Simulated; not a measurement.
What PBE and PBE0 cost for Au4Si

Au4Si has 5 atoms, and is taken here with a charge of −1 and with spin multiplicity 2. A run at the PBE0-D4/def2-TZVPD level (215 basis functions) finished in 20 s, on 4 threads of an Intel Xeon Platinum 8259CL (Cascade Lake).

Neighbour distances: Au–Au 2.81 Å, Au–Si 2.34 to 2.61 Å. Single points, run with an electronic-structure code. Settings: def2-TZVPD (215 functions); unrestricted; no search from other starts; core potential. Hardware for each run: 4 threads of an Intel Xeon Platinum 8259CL (Cascade Lake).

Method     Energy (hartree)  Wall time  Notes
PBE-D4     −832.71474        9.0 s      started from an earlier run
r²SCAN-D4  −832.88248        22 s       started from an earlier run
PBE0-D4    −832.51991        20 s

No ratio to PBE-D4 is drawn for r²SCAN-D4 or PBE0-D4, because of different settings or a start from an earlier run.

The PBE0-D4 run was launched with:
    dft run in.yaml --threads 4 --pin off --events-out ev --progress --plain --max-ram 8704MiB

Times are wall-clock times, each measured once on a shared host, where other jobs can slow it. The times of the program are those of a development build of December 2026. The results hold for the settings shown, and need not be converged.
